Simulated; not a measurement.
# What r²SCAN0 and HSE06 cost for CH7GaGe

CH7GaGe (SMILES [GaH2][CH2][GeH3]) has 10 atoms, and is taken here as neutral and with spin multiplicity 3, which need not be its ground state. A run at the HSE06-D3(BJ)/def2-SVPD level (152 basis functions) finished in 4.3 s, on 4 threads of an AMD EPYC 9R45 (Zen 5).

Neighbour distances include: Ge–C 1.96 Å, Ga–C 1.96 Å, Ge–H 1.54 Å, Ga–H 1.57 Å. Single point with forces, computed with an electronic-structure code. Settings: pcseg-2 (214 functions); unrestricted. r²SCAN0-D3(BJ)-ATM took 10 s on 4 threads of an AMD EPYC 9R45 (Zen 5). Result: energy −4043.95862 hartree, dipole 4.05 D.

Another geometry was used too. Neighbour distances include: Ge–C 1.88 Å, Ga–C 1.88 Å, Ge–H 1.48 Å, Ga–H 1.51 Å. The geometry need not be a minimum. Single point, computed with an electronic-structure code. Settings: def2-SVPD (152 functions); unrestricted. HSE06-D3(BJ) took 4.3 s on 4 threads of an AMD EPYC 9R45 (Zen 5). Result: energy −4042.85095 hartree.

The HSE06-D3(BJ)/def2-SVPD run was launched with `dft run in.yaml --threads 4 --pin off --events-out ev --progress --plain --max-ram 10444MiB`.

Each time is the wall time of a single run on a shared host, where other jobs can slow it. The program was a development build of December 2026, and later builds may differ in speed. Unless noted, its times include a search for a lower state from other starts. Results belong to these settings; their convergence is not shown here.
